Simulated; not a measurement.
# Timings for CH5AlNO: HF and r²SCAN

CH5AlNO (SMILES [CH2+][O][AlH][NH2]) has 9 atoms, and is taken here with a charge of +1 and with spin multiplicity 1. A run at the r²SCAN-D4/def2-SVP level (85 basis functions) finished in 1.0 s, on 2 threads of an Arm Neoverse V2. Every run below took under ten seconds.

Neighbour distances include: Al–O 1.78 Å, Al–N 1.76 Å, C–O 1.23 Å, Al–H 1.50 Å. Single points, computed with an electronic-structure code. Each run used 2 threads of an Arm Neoverse V2.

| Method | Basis | Energy (hartree) | Wall time | Notes |
| --- | --- | --- | --- | --- |
| r²SCAN-D4 | def2-SVP (85 functions) | −412.95380 | 1.0 s | no search from other starts |
| HF | STO-3G (29 functions) | −406.78643 | 0.08 s |  |

No cost ratio is given, since the runs differ in settings.

The r²SCAN-D4/def2-SVP run was launched with `dft run input.yaml --threads 2 --pin off --max-ram 4350MiB --events-out events.jsonl --progress --plain --runs-dir runs`.

Each time is the wall time of a single run on a host shared with other jobs, which makes it rough. The program was a development build of December 2026, and later builds may differ in speed. Unless noted, its times include a search for a lower state from other starts. The results hold for the settings shown, and need not be converged.
